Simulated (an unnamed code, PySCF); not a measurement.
# C6H5: results and run times by method

C6H5 has 11 atoms, and is taken here with a charge of −1 and with spin multiplicity 1.

Neighbour distances: C–C 1.39 to 1.41 Å, C–H 1.09 Å. Single points, computed with the unnamed code. Each one ran with 4 threads of an Intel Xeon Platinum 8175M (Skylake).

| Method | Basis | Energy (hartree) | Wall time | Notes |
| --- | --- | --- | --- | --- |
| LDA | def2-TZVPPD | −229.53533 | 2.1 s |  |
| PBE-D4 | def2-TZVPPD | −231.38538 | 3.3 s |  |
| r²SCAN-D4 | def2-TZVPPD | −231.54181 | 5.2 s |  |
| B3LYP-D4 | def2-TZVPPD | −231.70570 | 4.4 s |  |
| PBE0-D4 | def2-SVPD (160 functions) | −231.16396 | 1.7 s |  |
| ωB97M-V | def2-TZVPPD | −231.58215 | 11 s |  |
| B2PLYP | def2-TZVPPD | −231.47203 | 11 s | 6 frozen orbitals |

On like hardware and at like settings, r²SCAN-D4/def2-TZVPPD took about 1.6 times as long as PBE-D4/def2-TZVPPD, ωB97M-V/def2-TZVPPD about 3.5 times and B2PLYP/def2-TZVPPD about 3.3 times. No ratio to PBE-D4/def2-TZVPPD is drawn for PBE0-D4/def2-SVPD, since the runs differ in settings.

Another geometry was used too. Neighbour distances: C–C 1.40 to 1.42 Å, C–H 1.10 Å. Single points, computed with PySCF 2.14.0 (with in-house routines). Settings: ma-def2-TZVP (240 functions); density fitting. Each run used 1 thread of an Arm Neoverse V2.

| Method | Energy (hartree) | HOMO–LUMO gap (eV) |
| --- | --- | --- |
| PBE-D3(BJ) | −231.38324 | 1.32 |
| TPSS-D3(BJ) | −231.73372 | 1.47 |
| HF | −230.12013 | 6.88 |
| PBE0-D3(BJ) | −231.39997 | 2.86 |

The highest filled level lies above zero in at least one run, where the extra charge is then held only by the finite basis.

The B2PLYP/def2-TZVPPD run was launched with `dft run input.yaml --threads 4 --pin off --max-ram 10240MiB --backend cpu --events-out ev --progress --plain --runs-dir out`.

Times are wall-clock times, each measured once on a shared host, where other jobs can slow it. The times of the unnamed code are those of a development build of December 2026. Unless noted, its times include a search for a lower state from other starts. Results belong to these settings; their convergence is not shown here.
